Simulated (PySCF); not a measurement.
# C3H9GeNSi: results and run times by method

C3H9GeNSi (SMILES NC[SiH2]C#[C][GeH3]) has 15 atoms, and is taken here as neutral and with spin multiplicity 1. An NMR calculation at the PBE0/pcSseg-1 level (178 basis functions) took 25 s in PySCF, on 1 thread of an Intel Xeon Platinum 8375C (Ice Lake). Every run below took under a minute.

Neighbour distances include: Ge–C 1.89 Å, Si–C 1.86 to 1.91 Å, C–N 1.46 Å, C–C 1.21 Å. NMR calculations with field gradients, run with PySCF 2.14.0 (with in-house routines). Settings: density fitting.
- OLYP (pcSseg-0, 92 functions; also a triplet excitation): 17 s on 1 thread of an Intel Xeon Platinum 8488C (Sapphire Rapids); mean C shielding 107.2 ppm, mean H shielding 30.29 ppm, HOMO–LUMO gap 3.84 eV
- PBE0 (pcSseg-1, 178 functions): 25 s on 1 thread of an Intel Xeon Platinum 8375C (Ice Lake); mean C shielding 98.9 ppm, mean H shielding 28.64 ppm, HOMO–LUMO gap 6.41 eV

No ratio is drawn from the two times, since the runs differ in hardware and settings.

Times are wall-clock times, each measured once on a host shared with other jobs, which makes it rough. The results hold for the settings shown, and need not be converged.
